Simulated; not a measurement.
# Timings for CH2CuF2: PBE, CCSD(T) and more

CH2CuF2 has 6 atoms, and is taken here with a charge of +1 and with spin multiplicity 1. A run at the CCSD(T)/def2-TZVPPD level (218 basis functions) took 85 s, on 4 threads of an Intel Xeon Platinum 8259CL (Cascade Lake).

Neighbour distances: Cu–F 2.23 Å, C–F 1.38 Å, C–H 1.09 Å. Single points, run with an electronic-structure code. Hardware for each run: 4 threads of an Intel Xeon Platinum 8259CL (Cascade Lake).

| Method | Basis | Energy (hartree) | Correlation energy (hartree) | HOMO–LUMO gap (eV) | Wall time | Notes |
| --- | --- | --- | --- | --- | --- | --- |
| BLYP-D4 | def2-TZVPPD (218 functions) | −1879.40607 | – | – | 2.9 s |  |
| PBE-D4 | def2-TZVPPD (218 functions) | −1878.84979 | – | – | 2.8 s |  |
| B97M-V | def2-TZVPPD (218 functions) | −1878.91779 | – | – | 9.0 s |  |
| r²SCAN-D4 | def2-TZVPPD (218 functions) | −1879.21298 | – | – | 4.2 s |  |
| HF | STO-3G (35 functions) | −1854.78875 | – | – | 2.5 s |  |
| B3LYP-D4 | def2-TZVPPD (218 functions) | −1879.39393 | – | – | 3.9 s |  |
| HSE06-D4 | def2-TZVPPD (218 functions) | −1878.84827 | – | – | 4.2 s |  |
| PBE0-D4 | def2-TZVPPD (218 functions) | −1878.86098 | – | 5.86 | 3.7 s |  |
| B2PLYP | def2-TZVPPD (218 functions) | −1878.92640 | – | – | 9.0 s | 12 frozen orbitals |
| MP2 | def2-QZVPPD (361 functions) | −1877.99154 | −1.21487 | – | 18 s | 12 frozen orbitals |
| CCSD(T) | def2-TZVPPD (218 functions) | −1877.84949 | −1.12283 | – | 85 s | 12 frozen orbitals |

With matching settings and hardware, PBE0-D4/def2-TZVPPD took about 1.3 times as long as PBE-D4/def2-TZVPPD, B2PLYP/def2-TZVPPD about 3.2 times and CCSD(T)/def2-TZVPPD about 30 times. No ratio to PBE-D4/def2-TZVPPD is drawn for MP2/def2-QZVPPD, since the runs differ in settings.

The CCSD(T)/def2-TZVPPD run was launched with `dft run in.yaml --threads 4 --pin off --events-out ev --progress --plain --max-ram 9574MiB`.

Times are wall-clock times, each measured once on a shared host, where other jobs can slow it. The program was a development build of December 2026, and later builds may differ in speed. Unless noted, its times include a search for a lower state from other starts. The results hold for the settings shown, and need not be converged.
